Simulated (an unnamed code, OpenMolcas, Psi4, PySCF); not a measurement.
# Timings for AlNH2ClF: PBE and more

AlNH2ClF (SMILES [NH2][Al]([F])[Cl]) has 6 atoms, and is taken here as neutral and with spin multiplicity 1.

Neighbour distances: Al–Cl 2.08 Å, Al–F 1.64 Å, Al–N 1.75 Å, N–H 1.01 Å. Single points, run with Psi4 1.11. Settings: aug-cc-pVDZ (118 functions).

| Method | Energy (hartree) | Correlation energy (hartree) | HOMO–LUMO gap (eV) | Dipole (D) | Wall time | Hardware | Notes |
| --- | --- | --- | --- | --- | --- | --- | --- |
| PBE | −858.14629 | – | 4.90 | 2.45 | 43 s | 1 thread, Intel Xeon 6975P-C (Granite Rapids) | also forces |
| r²SCAN | −858.51333 | – | 5.72 | 2.47 | 56 s | 1 thread, AMD EPYC 9R45 (Zen 5) | also forces |
| HF | −856.69533 | – | 12.24 | 2.49 | 8.1 s | 1 thread, Intel Xeon 6975P-C (Granite Rapids) |  |
| HSE06 | −858.26154 | – | 6.30 | 2.47 | 53 s | 1 thread, Intel Xeon Platinum 8488C (Sapphire Rapids) |  |
| PBE0 | −858.21460 | – | 7.05 | 2.48 | 19 s | 1 thread, AMD EPYC 9R45 (Zen 5) |  |
| ωB97M-V | −858.56458 | – | 10.45 | 2.44 | 2.6 min | 1 thread, AMD EPYC 7R43 (Zen 3) |  |
| B2PLYP | −858.26717 | – | – | – | 34 s | 1 thread, AMD EPYC 7R43 (Zen 3) | 12 frozen orbitals; density fitting for correlation |
| MP2 | −857.28920 | −0.59387 | – | – | 16 s | 1 thread, Intel Xeon 6975P-C (Granite Rapids) | 12 frozen orbitals |
| MP3 | −857.30845 | −0.61312 | – | – | 35 s | 1 thread, Intel Xeon Platinum 8375C (Ice Lake) | 12 frozen orbitals |
| CCSD | −857.31336 | −0.61803 | – | – | 84 s | 1 thread, AMD EPYC 7R43 (Zen 3) | 12 frozen orbitals |

No ratio to PBE is drawn for the higher levels, since the runs differ in hardware or settings. MP2 gives 96 % of the correlation energy of CCSD.

Neighbour distances at the start: Al–Cl 2.23 Å, Al–F 1.69 Å, Al–N 1.92 Å, N–H 1.06 Å. Geometry optimisations, run with the unnamed code. Settings: def2-SVP (74 functions).

| Method | Energy (hartree) | Dipole (D) |
| --- | --- | --- |
| r²SCAN-D4 | −858.14742 | 2.73 |
| CAM-B3LYP-D4 | −858.24413 | 2.68 |

Neighbour distances: Al–Cl 2.08 Å, Al–F 1.64 Å, Al–N 1.75 Å, N–H 1.01 Å. Single points, computed with OpenMolcas 26.06. Settings: aug-cc-pVDZ (118 functions).

| Method | Energy (hartree) | Correlation energy (hartree) | HOMO–LUMO gap (eV) | Dipole (D) | Notes |
| --- | --- | --- | --- | --- | --- |
| PBE | −858.14629 | – | 4.90 | 2.45 | also forces |
| r²SCAN | −858.51341 | – | 5.72 | 2.47 | also forces |
| HF | −856.69533 | – | 12.24 | 2.49 | also forces |
| PBE0 | −858.21460 | – | 7.05 | 2.48 | also forces |
| B2PLYP | −858.26715 | – | – | – | 12 frozen orbitals |
| MP2 | −857.28920 | −0.59387 | – | – | 12 frozen orbitals |
| CCSD(T) | −857.32966 | −0.63432 | – | – | 12 frozen orbitals; Cholesky decomposition |

The geometry is the same as just above. Single points, run with PySCF 2.14.0.

| Method | Basis | Energy (hartree) | Correlation energy (hartree) | HOMO–LUMO gap (eV) | Dipole (D) | Notes |
| --- | --- | --- | --- | --- | --- | --- |
| PBE | aug-cc-pVDZ (118 functions) | −858.14629 | – | 4.90 | 2.45 | also forces |
| revTPSS-D4 | ANO-RCC-MB (30 functions) | −860.17906 | – | 5.93 | 3.55 | sfX2C; density fitting with def2-universal-jkfit |
| HF | def2-SVP (74 functions) | −856.32227 | – | 13.95 | 2.66 | also forces |
| PBE0 | def2-SVP (74 functions) | −857.84587 | – | 7.45 | 2.65 | also forces |
| B2PLYP | aug-cc-pVDZ (118 functions) | −858.26715 | – | – | – | 12 frozen orbitals |
| MP2 | def2-SVP (74 functions) | −856.86812 | −0.54585 | – | – | 12 frozen orbitals; also forces |
| CCSD(T) | 6-31G** (74 functions) | −857.19496 | −0.56030 | – | – | 12 frozen orbitals |

The CCSD(T)/aug-cc-pVDZ run was launched with `pymolcas job.inp > job.log`.

Times are wall-clock times, each measured once on a host shared with other jobs, which makes it rough. Results belong to these settings; their convergence is not shown here.
